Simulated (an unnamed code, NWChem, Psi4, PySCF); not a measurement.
# What PBE and full CI cost for SnH5

SnH5 (SMILES [SnH5-]) has 6 atoms, and is taken here with a charge of −1 and with spin multiplicity 1. A run at the full CI/STO-3G level (32 basis functions) took 3.3 s in the unnamed code, on 1 thread of an AMD EPYC 9R14 (Zen 4).

Neighbour distances: Sn–H 1.78 to 1.89 Å. Single points, computed with the unnamed code. Settings: STO-3G (32 functions). Each run used 1 thread of an AMD EPYC 9R14 (Zen 4).

| Method | Energy (hartree) | Correlation energy (hartree) | Wall time | Notes |
| --- | --- | --- | --- | --- |
| BLYP | −5967.95159 | – | 1.2 s |  |
| PBE | −5967.47675 | – | 1.2 s |  |
| r²SCAN | −5968.28928 | – | 2.2 s |  |
| HF | −5965.93547 | – | 0.36 s |  |
| B3LYP | −5968.11670 | – | 1.1 s |  |
| HSE06 | −5967.83211 | – | 1.4 s |  |
| PBE0 | −5967.81238 | – | 1.2 s |  |
| B2PLYP | −5967.59121 | – | 1.6 s | 18 frozen orbitals |
| MP2 | −5965.98540 | −0.04993 | 0.38 s | 18 frozen orbitals |
| RPA@PBE | −5966.05313 | −0.13374 | 1.5 s | 18 frozen orbitals |
| CCSD(T) | −5966.01114 | −0.07567 | 0.46 s | 18 frozen orbitals |
| CCSDT | −5966.01149 | −0.07602 | 0.50 s | 18 frozen orbitals |
| CCSDT(Q) | −5966.01150 | −0.07603 | 0.54 s | 18 frozen orbitals |
| CCSDTQ | −5966.01151 | −0.07603 | 7.5 s | 18 frozen orbitals |
| full CI | −5966.01151 | – | 3.3 s | 18 frozen orbitals |

On like hardware and at like settings, r²SCAN took about 1.8 times as long as PBE, PBE0 about as long and RPA@PBE about 1.2 times. No ratio to PBE is drawn for some of the others, because of different settings, a very short run or possibly different loads on the hosts. CCSDTQ lies 0.37 millihartree below CCSD(T). A busy host probably lengthened the run of full CI.

The geometry is the same as above. Single points, computed with PySCF 2.14.0. Settings: STO-3G (32 functions). Hardware for each run: 1 thread of an Intel Xeon Platinum 8375C (Ice Lake).

| Method | Energy (hartree) | Correlation energy (hartree) | HOMO–LUMO gap (eV) | Notes |
| --- | --- | --- | --- | --- |
| PBE | −5967.47675 | – | 7.79 |  |
| r²SCAN | −5968.28939 | – | 8.55 |  |
| PBE0 | −5967.81238 | – | 10.30 |  |
| B2PLYP | −5967.59121 | – | – | 18 frozen orbitals |
| MP2 | −5965.98540 | −0.04993 | – | 18 frozen orbitals |
| CISD | −5966.00741 | −0.07194 | – | 18 frozen orbitals |
| CCSD(T) | −5966.01114 | −0.07567 | – | 18 frozen orbitals |
| CCSDT(Q) | −5966.01150 | −0.07603 | – | 18 frozen orbitals |

On like hardware and at like settings, PBE0 took about as long as PBE, B2PLYP about as long and CCSDT(Q) about as long. No ratio to PBE is drawn for MP2, CISD or CCSD(T), because of a very short run. The highest filled level lies above zero in at least one run, where the extra charge is then held only by the finite basis. CCSDT(Q) lies 0.36 millihartree below CCSD(T).

The geometry is the same as above. Single points, computed with Psi4 1.11. Settings: core potential.

| Method | Basis | Energy (hartree) | Correlation energy (hartree) | HOMO–LUMO gap (eV) | Hardware | Notes |
| --- | --- | --- | --- | --- | --- | --- |
| r²SCAN | def2-SVP (51 functions) | −217.29212 | – | 4.41 | 1 thread, AMD EPYC 7B13 (Zen 3) |  |
| ωB97M-V | def2-SVPD (72 functions) | −217.14617 | – | 7.14 | 1 thread, Intel Xeon Platinum 8488C (Sapphire Rapids) |  |
| B2PLYP | def2-SVPD (72 functions) | −216.93387 | – | – | 1 thread, Intel Xeon Platinum 8488C (Sapphire Rapids) | 4 frozen orbitals; density fitting for correlation |
| MP2 | def2-SVP (51 functions) | −216.30504 | −0.15575 | – | 1 thread, AMD EPYC 7B13 (Zen 3) | 4 frozen orbitals |
| MP3 | LANL2DZ (18 functions) | −6.11719 | −0.08466 | – | 1 thread, AMD EPYC 9R45 (Zen 5) | no frozen orbitals; density fitting; density fitting for correlation; Cartesian functions |
| CCSD(T) | def2-TZVP (80 functions) | −216.56165 | −0.39663 | – | 1 thread, Intel Xeon 6975P-C (Granite Rapids) | 4 frozen orbitals |

No ratio to r²SCAN/def2-SVP is drawn for the higher levels, since the runs differ in hardware or settings. The highest filled level lies above zero in at least one run, where the extra charge is then held only by the finite basis.

The geometry is the same as above. Single points, run with NWChem 7.3.0. Settings: core potential.

| Method | Basis | Energy (hartree) | Correlation energy (hartree) | HOMO–LUMO gap (eV) | Hardware | Notes |
| --- | --- | --- | --- | --- | --- | --- |
| PBE-D2 | SBKJC-VDZ (18 functions) | −6.29676 | – | 4.60 | 1 thread, AMD EPYC 7R43 (Zen 3) | density fitting with ahlrichs coulomb fitting; also forces |
| r²SCAN | def2-SVP (51 functions) | −217.29198 | – | 4.41 | 1 thread, Intel Xeon 6975P-C (Granite Rapids) | also forces |
| HF | def2-SVP (51 functions) | −216.14929 | – | – | 1 thread, Intel Xeon 6975P-C (Granite Rapids) | also forces |
| B3LYP | def2-SVP (51 functions) | −217.30028 | – | – | 1 thread, Intel Xeon 6975P-C (Granite Rapids) | also forces |
| MP2 | def2-SVP (51 functions) | −216.30504 | −0.15575 | – | 1 thread, Intel Xeon 6975P-C (Granite Rapids) | 4 frozen orbitals; also forces |
| CCSD(T) | def2-TZVP (80 functions) | −216.56165 | −0.39663 | – | 1 thread, Intel Xeon 6975P-C (Granite Rapids) | 4 frozen orbitals |

The highest filled level lies above zero in at least one run, where the extra charge is then held only by the finite basis.

The full CI/STO-3G run was launched with `dft run in.yaml --threads 1 --pin off --max-ram 2610MiB --events-out events.jsonl --progress --plain --runs-dir runs`.

Each time is the wall time of a single run on a shared host, where other jobs can slow it. The times of the unnamed code are those of a development build of December 2026. Unless noted, its times include a search for a lower state from other starts. The results hold for the settings shown, and need not be converged.
